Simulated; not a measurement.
# How long does CCSD(T) take for C5H7NO?

C5H7NO (SMILES C=CN=C(O)C=C) has 14 atoms, and is taken here as neutral and with spin multiplicity 1. A run at the CCSD(T)/def2-SVP level (133 basis functions) finished in 13 s, on 2 threads of an Intel Xeon 6975P-C (Granite Rapids). Every run below took under a minute.

Neighbour distances include: C–O 1.35 Å, C–N 1.28 to 1.38 Å, C–C 1.34 to 1.47 Å, O–H 0.97 Å. Single points, run with an electronic-structure code. Each run used 2 threads of an Intel Xeon 6975P-C (Granite Rapids).
- MP2 (def2-TZVPP, 315 functions; 7 frozen orbitals): 8.7 s; energy −324.03773 hartree, correlation energy −1.23412 hartree
- CCSD(T) (def2-SVP, 133 functions; 7 frozen orbitals): 13 s; energy −323.52997 hartree, correlation energy −1.09633 hartree

No cost ratio is given, since the runs differ in settings.

Another geometry was used too. Neighbour distances include: C–O 1.35 Å, C–N 1.27 to 1.37 Å, C–C 1.33 to 1.47 Å, O–H 0.97 Å. Single point, computed with an electronic-structure code. Settings: def2-SVP (133 functions); no search from other starts. r²SCAN-D4 took 1.2 s on 2 threads of an Intel Xeon 6975P-C (Granite Rapids). Result: energy −324.23880 hartree, HOMO–LUMO gap 3.25 eV.

The CCSD(T)/def2-SVP run was launched with `dft run input.yaml --threads 2 --pin off --max-ram 5220MiB --events-out events.jsonl --progress --plain --runs-dir runs`.

Times are wall-clock times, each measured once on a shared host, where other jobs can slow it. The times of the program are those of a development build of December 2026. Unless noted, its times include a search for a lower state from other starts. Results belong to these settings; their convergence is not shown here.
